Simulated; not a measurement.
# The cost of calculations on LiV3O5F

The system is a periodic cell of composition LiV3O5F. A run at the r²SCAN level (10 atoms, 4×6×4 k mesh) took 4.5 min, on 2 threads of an Intel Xeon at 2.5 GHz (Skylake/Cascade Lake).

Cell: 10 atoms, space group P1, edges of 5.112, 5.116 and 5.483 Å, angles of 117.1°, 90.1° and 119.3°, 10.65 Å³ per atom. Single points with forces, stress and populations, computed with an electronic-structure code. Settings: spin-polarised.
- PBE (plane waves to 420 eV with PAW; 6×8×6 mesh; also Bader charges and fields on a grid): 6.9 min on 2 threads of an Arm Neoverse N1; no gap, pressure −7.7 GPa, largest force 0.998 eV/Å, net moment 5.00 μB
- r²SCAN (plane waves to 500 eV with PAW; 4×6×4 mesh): 4.5 min on 2 threads of an Intel Xeon at 2.5 GHz (Skylake/Cascade Lake); gap 0.28 eV, pressure −11.3 GPa, largest force 0.637 eV/Å, net moment 5.00 μB

No cost ratio is given, since the runs differ in hardware and settings. The forces show that the atoms are well away from equilibrium.

The r²SCAN run was launched with `dft run input.yaml --threads 2 --pin off --max-ram 5120MiB --backend cpu --events-out ev --progress --plain --runs-dir out`.

Each time is the wall time of a single run on a host shared with other jobs, which makes it rough. The program was a development build of December 2026, and later builds may differ in speed. With spin, its times can include a search for a lower state. Gaps are read on the k mesh, which can miss the band edges. Some runs may not have reached the lowest state. Results belong to these settings; their convergence is not shown here.
